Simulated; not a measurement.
# The cost of calculations on C3H9Ge2N

C3H9Ge2N (SMILES [CH3][GeH]([C]#N)[CH2][GeH3]) has 15 atoms, and is taken here as neutral and with spin multiplicity 1. A run at the CCSD(T)/def2-SVP level (165 basis functions) needed 66 s, on 4 threads of an Arm Neoverse V1. Every run below took under five minutes.

Neighbour distances: Ge–C 1.95 to 1.98 Å, C–N 1.16 Å, Ge–H 1.54 Å, C–H 1.10 Å. Single points, run with an electronic-structure code. Each one ran with 4 threads of an Arm Neoverse V1.
- MP2 (def2-TZVPP, 346 functions; 22 frozen orbitals): 13 s; energy −4325.31436 hartree, correlation energy −1.21410 hartree
- CCSD(T) (def2-SVP, 165 functions; 22 frozen orbitals): 66 s; energy −4324.48629 hartree, correlation energy −1.11278 hartree

No cost ratio is given, since the runs differ in settings.

Another geometry was used too. Neighbour distances: Ge–C 1.92 to 1.98 Å, C–N 1.15 Å, Ge–H 1.49 to 1.51 Å, C–H 1.09 Å. Single point, run with an electronic-structure code. Settings: def2-SVP (165 functions); no search from other starts. r²SCAN-D4 took 2.5 s on 4 threads of an Arm Neoverse V1. Result: energy −4327.71267 hartree.

The CCSD(T)/def2-SVP run was launched with `dft run input.yaml --threads 4 --pin off --max-ram 7830MiB --events-out events.jsonl --progress --plain --runs-dir runs`.

Times are wall-clock times, each measured once on a host shared with other jobs, which makes it rough. The times of the program are those of a development build of December 2026. Unless noted, its times include a search for a lower state from other starts. The results hold for the settings shown, and need not be converged.
